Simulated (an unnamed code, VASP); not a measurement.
# Ga12P13 at 3 levels of theory: results, times and hardware

The system is a supercell of composition Ga12P13. A run at the HSE06 level (25 atoms, 1×1×1 shifted k mesh) took 11 s in the unnamed code, on one NVIDIA H100 GPU and 4 threads of an AMD EPYC 7R13 (Zen 3).

Cell: 25 atoms, edges of 7.691, 7.691 and 11.537 Å, angles of 60°, 19.30 Å³ per atom. Single points with forces, populations and analysis of states, computed with the unnamed code. Settings: a 1×1×1 shifted k mesh; spin-polarised; symmetry off.

| Method | Basis | Gap (eV) | Largest force (eV/Å) | Net moment (μB) | Wall time | Hardware |
| --- | --- | --- | --- | --- | --- | --- |
| r²SCAN | PAW, 500 eV | 0.69 | 0.568 | 1.00 | 37 s | 4 threads, AMD EPYC 7R13 (Zen 3) |
| HSE06 | PAW, 420 eV | – | 0.460 | – | 11 s | 1 × NVIDIA H100 + 4 threads, AMD EPYC 7R13 (Zen 3) |

No ratio is drawn from the two times, since the runs differ in hardware and settings. At one k point in this cell, the results of HSE06 may be off.

The cell is the same as above. Single point with forces, stress, populations and fields on a grid, run with VASP 6.6.1. Settings: plane waves to 400 eV with PAW (Ga_d, P); a 1×1×1 shifted k mesh; spin-polarised; symmetry off. PBEsol result: pressure 4.3 GPa, largest force 0.040 eV/Å, net moment 0.94 μB.

A busy host probably lengthened the run of PBEsol.

The HSE06 run was launched with `dft run in.yaml --threads 4 --pin off --max-ram 42750MiB --runs-dir r --events-out ev --progress --plain --backend cuda --devices 0, --max-vram 37GiB`.

Each time is the wall time of a single run on a shared host, where other jobs can slow it. Other jobs may have used the GPU too. The times of the unnamed code are those of a development build of December 2026. With spin, its times can include a search for a lower state. Gaps lie between the cell's highest filled and lowest empty level on the k mesh. The 1×1×1 mesh is coarse, and a denser one would cost more. Results belong to these settings; their convergence is not shown here.
